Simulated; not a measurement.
# Timings for Sn3Sb: PBE, r²SCAN and more

The system is a crystal of composition Sn3Sb. A relaxation of cell and atoms at the r²SCAN level (4 atoms, 14×14×6 k mesh) took 8.9 min, on 1 thread of an Arm Neoverse V2.

Starting cell: 4 atoms, space group C222, edges of 4.487, 4.487 and 8.396 Å, angles of 90°, 90° and 138.6°, 27.97 Å³ per atom. Relaxations of cell and atoms, run with an electronic-structure code. Settings: no spin polarisation.
- PBE (plane waves to 420 eV with PAW; 16×16×6 mesh): 6.3 min on 1 thread of an Intel Xeon Platinum 8488C (Sapphire Rapids); relaxed volume 28.79 Å³/atom, no gap
- PBEsol (plane waves to 420 eV with PAW; 14×14×6 mesh; also fields on a grid): 90 s on 2 threads of an Intel Xeon Platinum 8581C (Emerald Rapids); relaxed volume 27.26 Å³/atom, no gap
- r²SCAN (plane waves to 500 eV with PAW; 14×14×6 mesh): 8.9 min on 1 thread of an Arm Neoverse V2; relaxed volume 28.00 Å³/atom, no gap

No ratio to PBE is drawn for r²SCAN, since the runs differ in hardware and settings.

The r²SCAN run was launched with `dft run input.yaml --threads 1 --pin off --max-ram 2560MiB --backend cpu --events-out ev --progress --plain --runs-dir out`.

Times are wall-clock times, each measured once on a shared host, where other jobs can slow it. The program was a development build of December 2026, and later builds may differ in speed. Results belong to these settings; their convergence is not shown here.
